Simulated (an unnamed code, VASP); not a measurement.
# How long does r²SCAN take for Li2MoO3?

The system is a crystal of composition Li2MoO3. A relaxation of cell and atoms at the r²SCAN+rVV10 level (6 atoms, 6×8×6 k mesh) took 2.3 min in the unnamed code, on 2 threads of an AMD EPYC (Zen 3).

Starting cell: 6 atoms, space group P-62m, edges of 5.134, 2.809 and 5.137 Å, angles of 90°, 120° and 90°, 10.69 Å³ per atom. Relaxation of cell and atoms, computed with the unnamed code. Settings: plane waves to 500 eV with PAW; a 6×8×6 k mesh; no spin polarisation. r²SCAN+rVV10 took 2.3 min on 2 threads of an AMD EPYC (Zen 3). Result: relaxed volume 10.63 Å³/atom, no gap.

The cell is the same as at the start above. Single point with forces and stress, computed with VASP 6.6.1. Settings: plane waves to 750 eV with PAW (Li_sv, Mo_sv, O); a 6×8×4 k mesh; no spin polarisation; PBEsol. Result: no gap, pressure 0.2 GPa, largest force 0.094 eV/Å.

The r²SCAN+rVV10 run was launched with `dft run input.yaml --threads 2 --pin off --max-ram 2211MiB --backend cpu --events-out ev --progress --plain --runs-dir out`.

Each time is the wall time of a single run on a shared host, where other jobs can slow it. The times of the unnamed code are those of a development build of December 2026. The results hold for the settings shown, and need not be converged.
